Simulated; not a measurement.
# Si3PH3: results and run times by method

Si3PH3 has 7 atoms, and is taken here as neutral and with spin multiplicity 1. A run at the r²SCAN-D4/def2-SVP level (87 basis functions) finished in 2.8 s, on 1 thread of an Arm Neoverse V2. Every run below took under ten seconds.

Neighbour distances: Si–P 2.19 to 2.27 Å, Si–Si 2.33 Å, Si–H 1.47 to 1.50 Å. Single points, computed with an electronic-structure code. Each one ran with 1 thread of an Arm Neoverse V2.
- r²SCAN-D4 (def2-SVP, 87 functions; no search from other starts): 2.8 s; energy −1211.05536 hartree, HOMO–LUMO gap 1.54 eV
- HF (STO-3G, 39 functions): 0.22 s; energy −1195.31795 hartree

No ratio is drawn from the two times, since the runs differ in settings.

The r²SCAN-D4/def2-SVP run was launched with `dft run input.yaml --threads 1 --pin off --max-ram 2610MiB --events-out events.jsonl --progress --plain --runs-dir runs`.

Times are wall-clock times, each measured once on a shared host, where other jobs can slow it. The program was a development build of December 2026, and later builds may differ in speed. Unless noted, its times include a search for a lower state from other starts. Results belong to these settings; their convergence is not shown here.
